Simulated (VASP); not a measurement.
Timings for CuF2: PBE and r²SCAN

The system is a crystal of composition CuF2. A run at the r²SCAN level (3 atoms, 6×6×6 k mesh) took 24 s in VASP, with 1 MPI rank on an Intel Xeon 6975P-C (Granite Rapids). Every run below took under five minutes.

Starting cell: 3 atoms, space group Fm-3m, edges of 3.614 Å, angles of 60°, 11.12 Å³ per atom. Relaxation of cell and atoms, run with VASP 6.6.1. Settings: plane waves to 600 eV with PAW (Cu, F); a 14×14×14 k mesh; no spin polarisation. PBE took 2.3 min with 1 MPI rank on an Intel Xeon Platinum 8488C (Sapphire Rapids). Result: relaxed volume 10.74 Å³/atom, no gap.

Another cell: 3 atoms, space group Fm-3m, edges of 3.483 Å, angles of 60°, 9.96 Å³ per atom. Single point, run with VASP 6.6.1. Settings: plane waves to 520 eV with PAW (Cu, F); a 6×6×6 k mesh; no spin polarisation. r²SCAN took 24 s with 1 MPI rank on an Intel Xeon 6975P-C (Granite Rapids). Result: no gap, pressure 3.1 GPa.

The time of r²SCAN includes a first step with PBE, which took 6.1 s.

Each step of the r²SCAN run was launched with:
    mpirun -np 1 vasp_std > vasp.out

Times are wall-clock times, each measured once on a shared host, where other jobs can slow it. The results hold for the settings shown, and need not be converged.
